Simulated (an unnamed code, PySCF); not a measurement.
# What r²SCAN cost for C4H7BF2O

C4H7BF2O (SMILES C=C(C)OCB(F)F) has 15 atoms, and is taken here as neutral and with spin multiplicity 1.

Neighbour distances include: C–O 1.38 to 1.41 Å, B–F 1.31 to 1.32 Å, C–C 1.33 to 1.50 Å, B–C 1.59 Å. Single points, run with the unnamed code. Hardware for each run: 4 threads of an Arm Neoverse N1.

| Method | Basis | Energy (hartree) | Wall time | Notes |
| --- | --- | --- | --- | --- |
| r²SCAN-D4 | def2-SVP (147 functions) | −455.91060 | 3.3 s | no search from other starts |
| HF | STO-3G (47 functions) | −448.07794 | 0.28 s |  |

No ratio is drawn from the two times, since the runs differ in settings.

Another geometry was used too. Neighbour distances include: C–O 1.37 to 1.41 Å, B–F 1.31 to 1.32 Å, C–C 1.33 to 1.50 Å, B–C 1.59 Å. TDDFT calculation with polarisability, run with PySCF 2.14.0 (with in-house routines). Settings: def2-SVPD (225 functions); density fitting; B3LYP (8 singlets and 3 triplets). Result: lowest singlet excitation 5.65 eV, HOMO–LUMO gap 6.43 eV.

The r²SCAN-D4/def2-SVP run was launched with `dft run input.yaml --threads 4 --pin off --max-ram 7830MiB --events-out events.jsonl --progress --plain --runs-dir runs`.

Times are wall-clock times, each measured once on a host shared with other jobs, which makes it rough. The times of the unnamed code are those of a development build of December 2026. Unless noted, its times include a search for a lower state from other starts. The results hold for the settings shown, and need not be converged.
